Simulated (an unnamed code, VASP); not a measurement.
# The cost of calculations on YB

The system is a crystal of composition YB. A relaxation of cell and atoms at the r²SCAN level (2 atoms, 12×12×12 k mesh) needed 27 s in the unnamed code, on 1 thread of an Intel Xeon at 2.7 GHz.

Starting cell: 2 atoms, space group Pm-3m, edges of 3.292 Å, angles of 90°, 17.83 Å³ per atom. Relaxation of cell and atoms, run with the unnamed code. Settings: plane waves to 500 eV with PAW; a 12×12×12 k mesh; no spin polarisation. r²SCAN took 27 s on 1 thread of an Intel Xeon at 2.7 GHz. Result: relaxed volume 16.69 Å³/atom, no gap.

Starting cell: 2 atoms, space group Pm-3m, edges of 3.216 Å, angles of 90°, 16.63 Å³ per atom. Relaxation of cell and atoms, computed with VASP 6.6.1. Settings: plane waves to 600 eV with PAW (B, Y_sv); an 18×18×18 k mesh; no spin polarisation; PBE. Result: relaxed volume 16.60 Å³/atom, no gap.

The r²SCAN run was launched with `dft run input.yaml --threads 1 --pin off --max-ram 2560MiB --backend cpu --events-out ev --progress --plain --runs-dir out`.

Each time is the wall time of a single run on a shared host, where other jobs can slow it. The unnamed code was a development build of December 2026, and later builds may differ in speed. The results hold for the settings shown, and need not be converged.
